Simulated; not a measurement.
What HF and r²SCAN cost for ZrH4Se2O2

ZrH4Se2O2 has 9 atoms, and is taken here as neutral and with spin multiplicity 3, which need not be its ground state. A run at the r²SCAN-D4/def2-SVP level (143 basis functions) finished in 27 s, on 2 threads of an Arm Neoverse N1. Every run below took under a minute.

Neighbour distances include: Zr–Se 2.65 to 2.69 Å, Zr–O 1.87 to 1.88 Å, Zr–H 1.78 Å, Se–H 1.46 Å. Single points, run with an electronic-structure code. Settings: unrestricted. Hardware for each run: 2 threads of an Arm Neoverse N1.

Method     Basis                     Energy (hartree)  Wall time  Notes
r²SCAN-D4  def2-SVP (143 functions)  −5002.33244       27 s       no search from other starts; core potential
HF         STO-3G (77 functions)     −8400.50876       28 s

No cost ratio is given, since the runs differ in settings.

The r²SCAN-D4/def2-SVP run was launched with:
    dft run input.yaml --threads 2 --pin off --max-ram 6090MiB --events-out events.jsonl --progress --plain --runs-dir runs

Each time is the wall time of a single run on a shared host, where other jobs can slow it. The times of the program are those of a development build of December 2026. Unless noted, its times include a search for a lower state from other starts. Results belong to these settings; their convergence is not shown here.
